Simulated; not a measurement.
# CH2AlSeSi at 3 levels of theory: results, times and hardware

CH2AlSeSi (SMILES [CH]1[Al]2[Se][SiH]12) has 6 atoms, and is taken here as neutral and with spin multiplicity 2. A run at the CCSD(T)/def2-SVP level (92 basis functions) needed 12 s, on 2 threads of an Arm Neoverse V2. Every run below took under a minute.

Neighbour distances include: Si–Se 2.25 Å, Al–Se 2.49 Å, Al–Si 2.63 Å, Si–C 1.73 Å. Single points, computed with an electronic-structure code. Settings: unrestricted. Hardware for each run: 2 threads of an Arm Neoverse V2.

| Method | Basis | Energy (hartree) | Correlation energy (hartree) | Wall time | Notes |
| --- | --- | --- | --- | --- | --- |
| MP2 | def2-TZVPP (191 functions) | −2970.34500 | −0.59218 | 7.5 s | 20 frozen orbitals |
| CCSD(T) | def2-SVP (92 functions) | −2969.76079 | −0.53945 | 12 s | 20 frozen orbitals |

No cost ratio is given, since the runs differ in settings.

Another geometry was used too. Neighbour distances include: Si–Se 2.30 Å, Al–Se 2.42 Å, Al–Si 2.72 Å, Si–C 1.79 Å. Single point, run with an electronic-structure code. Settings: def2-SVP (92 functions); unrestricted; no search from other starts. r²SCAN-D4 took 3.3 s on 2 threads of an Arm Neoverse V2. Result: energy −2972.19809 hartree.

The CCSD(T)/def2-SVP run was launched with `dft run input.yaml --threads 2 --pin off --max-ram 4350MiB --events-out events.jsonl --progress --plain --runs-dir runs`.

Each time is the wall time of a single run on a host shared with other jobs, which makes it rough. The times of the program are those of a development build of December 2026. Unless noted, its times include a search for a lower state from other starts. The results hold for the settings shown, and need not be converged.
